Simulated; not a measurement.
# What PBE and PBE0 cost for C8H10O2RuSi

C8H10O2RuSi has 22 atoms, and is taken here with a charge of −1 and with spin multiplicity 2. A run at the PBE0-D4/def2-TZVP level (447 basis functions) took 93 s, on 4 threads of an Arm Neoverse V2. Every run below took under five minutes.

Neighbour distances include: Ru–Si 2.39 Å, Ru–C 1.86 to 2.28 Å, C–O 1.15 Å, C–C 1.42 to 1.49 Å. Single points, run with an electronic-structure code. Settings: def2-TZVP (447 functions); unrestricted; no search from other starts; core potential. Each one ran with 4 threads of an Arm Neoverse V2.

| Method | Energy (hartree) | Wall time | Notes |
| --- | --- | --- | --- |
| PBE-D4 | −845.38301 | 37 s | started from an earlier run |
| r²SCAN-D4 | −845.80046 | 2.6 min | started from an earlier run |
| PBE0-D4 | −845.36640 | 93 s |  |

No ratio to PBE-D4 is drawn for r²SCAN-D4 or PBE0-D4, because of different settings or a start from an earlier run. The highest filled level lies above zero in at least one run, where the extra charge is then held only by the finite basis.

The PBE0-D4 run was launched with `dft run in.yaml --threads 4 --pin off --events-out ev --progress --plain --max-ram 6963MiB`.

Times are wall-clock times, each measured once on a shared host, where other jobs can slow it. The times of the program are those of a development build of December 2026. Results belong to these settings; their convergence is not shown here.
